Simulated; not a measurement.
# How long does CCSD(T) take for PdP2H6?

PdP2H6 has 9 atoms, and is taken here as neutral and with spin multiplicity 1. A run at the CCSD(T)/def2-TZVPP level (224 basis functions) took 6.0 min, on 4 threads of an Arm Neoverse V1, building on an earlier run.

Neighbour distances: Pd–P 2.26 Å, P–H 1.42 Å. Single points, run with an electronic-structure code. Settings: no search from other starts; core potential; started from an earlier run. Each run used 4 threads of an Arm Neoverse V1.

| Method | Basis | Energy (hartree) | Correlation energy (hartree) | HOMO–LUMO gap (eV) | Dipole (D) | Wall time | Notes |
| --- | --- | --- | --- | --- | --- | --- | --- |
| LDA | def2-TZVP (150 functions) | −811.49792 | – | 3.30 | – | 0.75 s |  |
| PBE-D4 | def2-TZVP (150 functions) | −813.99000 | – | 3.24 | – | 1.2 s |  |
| r²SCAN-D4 | def2-TZVP (150 functions) | −814.27880 | – | 3.51 | 0.03 | 3.1 s | also forces |
| HF | def2-TZVP (150 functions) | −812.04012 | – | 9.62 | – | 0.91 s |  |
| B3LYP-D4 | def2-TZVP (150 functions) | −814.38994 | – | 4.63 | – | 1.7 s |  |
| HSE06-D4 | def2-TZVP (150 functions) | −814.00031 | – | 4.23 | – | 1.7 s |  |
| PBE0-D4 | def2-TZVP (150 functions) | −814.01638 | – | 4.98 | – | 1.6 s |  |
| PBE-QIDH | def2-TZVP (150 functions) | −813.70556 | – | – | – | 2.9 s | 10 frozen orbitals |
| MP2 | def2-TZVP (150 functions) | −812.91012 | −0.87000 | – | – | 1.1 s | 10 frozen orbitals |
| RPA@PBE | def2-TZVP (150 functions) | −813.28034 | −1.29744 | – | – | 2.7 s | 10 frozen orbitals |
| CCSD(T) | def2-TZVPP (224 functions) | −813.14799 | −1.10551 | – | – | 6.0 min | 10 frozen orbitals |

No ratio to PBE-D4/def2-TZVP is drawn for the higher levels, because of different settings or a start from an earlier run.

The CCSD(T)/def2-TZVPP run was launched with `dft run in.yaml --threads 4 --pin off --events-out ev --progress --plain --max-ram 3916MiB`.

Each time is the wall time of a single run on a host shared with other jobs, which makes it rough. The times of the program are those of a development build of December 2026. The results hold for the settings shown, and need not be converged.
